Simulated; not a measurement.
# Timings for CH4BClSi: PBE, CCSD(T) and more

CH4BClSi has 8 atoms, and is taken here as neutral and with spin multiplicity 1. A run at the CCSD(T)/def2-TZVPP level (202 basis functions) needed 57 s, on 2 threads of an Arm Neoverse V1.

Neighbour distances include: B–Cl 1.76 Å, Si–C 1.93 Å, B–Si 2.00 Å, B–C 1.55 Å. Single points, run with an electronic-structure code. Settings: def2-TZVPP (202 functions). Each run used 2 threads of an Arm Neoverse V1.

| Method | Energy (hartree) | Correlation energy (hartree) | HOMO–LUMO gap (eV) | Wall time | Notes |
| --- | --- | --- | --- | --- | --- |
| PBE-D4 | −814.65844 | – | – | 2.6 s |  |
| r²SCAN-D4 | −814.98541 | – | – | 5.5 s |  |
| B3LYP-D4 | −815.13238 | – | – | 3.0 s |  |
| PBE0-D4 | −814.73289 | – | 5.00 | 3.3 s |  |
| ωB97M-V | −815.00491 | – | – | 11 s |  |
| CCSD(T) | −813.98551 | −0.66444 | – | 57 s | 12 frozen orbitals |

At the same numerical settings on the same kind of machine, r²SCAN-D4 took about 2.2 times as long as PBE-D4, ωB97M-V about 4.1 times and CCSD(T) about 22 times.

The CCSD(T) run was launched with `dft run in.yaml --threads 2 --pin off --events-out ev --progress --plain --max-ram 4352MiB`.

Each time is the wall time of a single run on a host shared with other jobs, which makes it rough. The times of the program are those of a development build of December 2026. Unless noted, its times include a search for a lower state from other starts. The results hold for the settings shown, and need not be converged.
